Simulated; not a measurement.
# C4H6GeSi at 3 levels of theory: results, times and hardware

C4H6GeSi (SMILES C#C[SiH]([GeH3])C#C) has 12 atoms, and is taken here as neutral and with spin multiplicity 1. A run at the CCSD(T)/def2-SVP level (136 basis functions) finished in 15 s, on 2 threads of an Intel Xeon 6975P-C (Granite Rapids). Every run below took under a minute.

Neighbour distances include: Ge–Si 2.38 Å, Si–C 1.83 Å, C–C 1.22 Å, Ge–H 1.54 Å. Single points, run with an electronic-structure code. Each one ran with 2 threads of an Intel Xeon 6975P-C (Granite Rapids).
- MP2 (def2-TZVPP, 298 functions; 18 frozen orbitals): 10 s; energy −2520.20468 hartree, correlation energy −0.98010 hartree
- CCSD(T) (def2-SVP, 136 functions; 18 frozen orbitals): 15 s; energy −2519.58683 hartree, correlation energy −0.90530 hartree

No ratio is drawn from the two times, since the runs differ in settings.

Another geometry was used too. Neighbour distances include: Ge–Si 2.35 Å, Si–C 1.85 Å, C–C 1.20 Å, Ge–H 1.50 Å. Single point, computed with an electronic-structure code. Settings: def2-SVP (136 functions); no search from other starts. r²SCAN-D4 took 1.6 s on 2 threads of an Intel Xeon 6975P-C (Granite Rapids). Result: energy −2521.80028 hartree, HOMO–LUMO gap 5.90 eV.

The CCSD(T)/def2-SVP run was launched with `dft run input.yaml --threads 2 --pin off --max-ram 5220MiB --events-out events.jsonl --progress --plain --runs-dir runs`.

Each time is the wall time of a single run on a host shared with other jobs, which makes it rough. The program was a development build of December 2026, and later builds may differ in speed. Unless noted, its times include a search for a lower state from other starts. The results hold for the settings shown, and need not be converged.
